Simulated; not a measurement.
# Timings for CH7BO2: LDA and PBE0

CH7BO2 has 11 atoms, and is taken here as neutral and with spin multiplicity 1. A geometry optimisation at the PBE0/6-31G* level (74 basis functions) needed 38 s, on 1 thread of an Intel Xeon 6975P-C (Granite Rapids). Every run below took under a minute.

Neighbour distances at the start include: B–O 1.36 to 1.39 Å, B–C 1.59 Å, O–H 0.96 Å, C–H 1.10 Å. No bond of normal length joins CH5BO2 and H2, which come within 2.22 Å. Geometry optimisation, run with an electronic-structure code. Settings: 6-31G* (74 functions). PBE0 took 38 s on 1 thread of an Intel Xeon 6975P-C (Granite Rapids). Result: energy −217.43449 hartree, dipole 2.91 D.

Neighbour distances at the start include: B–O 1.37 to 1.38 Å, B–C 1.56 Å, O–H 0.98 Å, C–H 1.10 Å. No bond of normal length joins CH5BO2 and H2, which come within 2.22 Å. Geometry optimisation, run with an electronic-structure code. Settings: def2-mTZVP (107 functions). LDA took 28 s on 2 threads of an Arm Neoverse V1. Result: energy −216.00120 hartree, dipole 1.69 D.

The PBE0/6-31G* run was launched with `dft run input.yaml --threads 1 --pin off --max-ram 2048MiB --backend cpu --events-out ev --progress --plain --runs-dir out`.

Times are wall-clock times, each measured once on a shared host, where other jobs can slow it. The times of the program are those of a development build of December 2026. Unless noted, its times include a search for a lower state from other starts. The results hold for the settings shown, and need not be converged.
